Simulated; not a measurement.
# What PBE and PBE0 cost for Ga4As4H14

Ga4As4H14 has 22 atoms, and is taken here with a charge of +1 and with spin multiplicity 2. A run at the PBE0-D4/def2-TZVP level (468 basis functions) needed 11 s, on one NVIDIA H100 GPU and 2 threads of an AMD EPYC 7R13 (Zen 3).

Neighbour distances: Ga–As 2.49 to 2.58 Å, As–H 1.53 Å, Ga–H 1.57 to 1.58 Å. Single points, run with an electronic-structure code. Settings: def2-TZVP (468 functions); unrestricted; no search from other starts; density fitting. Each run used one NVIDIA H100 GPU and 2 threads of an AMD EPYC 7R13 (Zen 3).

| Method | Energy (hartree) | Wall time | Notes |
| --- | --- | --- | --- |
| PBE-D4 | −16648.64869 | 13 s | started from an earlier run |
| PBE0-D4 | −16649.07213 | 11 s |  |
| r²SCAN0-D4 | −16650.92345 | 35 s | started from an earlier run |

No ratio to PBE-D4 is drawn for PBE0-D4 or r²SCAN0-D4, because of different settings or a start from an earlier run.

The PBE0-D4 run was launched with `dft run in.yaml --threads 2 --pin off --events-out ev --progress --plain --max-ram 32768MiB --backend cuda --devices 0, --max-vram 18GiB`.

Each time is the wall time of a single run on a shared host, where other jobs can slow it. Other jobs may have used the GPU too. The times of the program are those of a development build of December 2026. The results hold for the settings shown, and need not be converged.
